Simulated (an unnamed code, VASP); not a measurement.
# Timings for NbSi23O48: PBE, HSE06 and more

The system is a supercell of composition NbSi23O48 with a charge of −1 per cell. A run at the HSE06 level (72 atoms, 1×1×1 k mesh) took 2.8 min in the unnamed code, on 8 threads of an Arm Neoverse V2, building on an earlier run.

Cell: 72 atoms, edges of 10.042, 10.042 and 11.019 Å, angles of 90°, 90° and 120°, 13.36 Å³ per atom. Single points with forces, run with the unnamed code. Settings: a 1×1×1 k mesh; spin-polarised; total moment held. Hardware for each run: 8 threads of an Arm Neoverse V2.

| Method | Basis | Gap (eV) | Largest force (eV/Å) | Net moment (μB) | Wall time | Notes |
| --- | --- | --- | --- | --- | --- | --- |
| PBE | PAW (an earlier set), 420 eV | 0.46 | 0.020 | 2.00 | 5.2 s | started from an earlier run |
| r²SCAN | PAW (an earlier set), 500 eV | 0.89 | 0.720 | 2.00 | 29 s |  |
| HSE06 | PAW (an earlier set), 420 eV | 1.86 | 0.875 | 2.00 | 2.8 min | started from an earlier run; also populations, field gradients and analysis of states |

No ratio to PBE is drawn for r²SCAN or HSE06, since the runs differ in settings. From PBE to HSE06 the gap goes from 0.46 to 1.86 eV.

Cell: 72 atoms, edges of 10.042, 10.042 and 11.019 Å, angles of 90°, 90° and 120°, 13.36 Å³ per atom. Its atoms' positions may differ from those above. Single points with forces and stress, computed with VASP 6.6.1. Settings: plane waves to 520 eV with PAW (Nb_sv, O, Si); a 1×1×1 k mesh; no spin polarisation.

| Method | Largest force (eV/Å) | Notes |
| --- | --- | --- |
| PBE | 0.089 |  |
| HSE06 | 0.813 | PRECFOCK = Fast |

The HSE06 (unnamed code) run was launched with `dft run input.yaml --threads 8 --pin off --max-ram 19783MiB --backend cpu --events-out ev --progress --plain --runs-dir out`.

Each time is the wall time of a single run on a shared host, where other jobs can slow it. The times of the unnamed code are those of a development build of December 2026. With spin, its times can include a search for a lower state. Gaps lie between the cell's highest filled and lowest empty level on the k mesh. The 1×1×1 mesh is coarse, and a denser one would cost more. The results hold for the settings shown, and need not be converged.
